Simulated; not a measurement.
Timings for Hf2Br3: PBE and r²SCAN

The system is a crystal of composition Hf2Br3. A run at the r²SCAN level (10 atoms, 12×12×2 k mesh) needed 57 s, on 1 thread of an Intel Xeon 6975P-C (Granite Rapids). Every run below took under a minute.

Cell: 10 atoms, space group P-3m1, edges of 3.494, 3.494 and 26.576 Å, angles of 90°, 90° and 120°, 28.10 Å³ per atom. Single points with forces and stress, run with an electronic-structure code. Settings: no spin polarisation. Each one ran with 1 thread of an Intel Xeon 6975P-C (Granite Rapids).

Method  Basis        k mesh   Gap (eV)  Pressure (GPa)  Largest force (eV/Å)  Wall time
PBE     PAW, 420 eV  6×6×1    none      0.0             0.083                 5.9 s
r²SCAN  PAW, 500 eV  12×12×2  none      −0.9            0.124                 57 s

No ratio is drawn from the two times, since the runs differ in settings.

The r²SCAN run was launched with:
    dft run input.yaml --threads 1 --pin off --max-ram 2560MiB --backend cpu --events-out ev --progress --plain --runs-dir out

Times are wall-clock times, each measured once on a host shared with other jobs, which makes it rough. The times of the program are those of a development build of December 2026. Results belong to these settings; their convergence is not shown here.
